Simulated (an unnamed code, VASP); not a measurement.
# How long does r²SCAN take for Rh14?

The system is an interface cell of composition Rh14. A relaxation of the atoms and part of the cell at the r²SCAN level (14 atoms, 14×6×6 k mesh) finished in 21 min in the unnamed code, on 4 threads of an Intel Xeon 6975P-C (Granite Rapids).

Starting cell: 14 atoms, edges of 2.687, 8.061 and 10.616 Å, angles of 90°. Relaxation of the atoms and part of the cell, computed with the unnamed code. Further output: fields on a grid. Settings: plane waves to 500 eV with PAW (an earlier set); a 14×6×6 k mesh; no spin polarisation. r²SCAN took 21 min on 4 threads of an Intel Xeon 6975P-C (Granite Rapids). Result: no gap.

Another structure of this composition: 14 atoms, edges of 2.708, 8.125 and 10.700 Å, angles of 90°. Single point with forces and stress, computed with VASP 6.6.1. Settings: plane waves to 400 eV with PAW (Rh_pv); a 14×6×6 k mesh; no spin polarisation; PBE. Result: no gap, largest force 2.429 eV/Å.

The forces show that the atoms are well away from equilibrium.

The r²SCAN run was launched with `dft run input.yaml --threads 4 --pin off --max-ram 12288MiB --backend cpu --events-out ev --progress --plain --runs-dir out`.

Times are wall-clock times, each measured once on a shared host, where other jobs can slow it. The times of the unnamed code are those of a development build of December 2026. The results hold for the settings shown, and need not be converged.
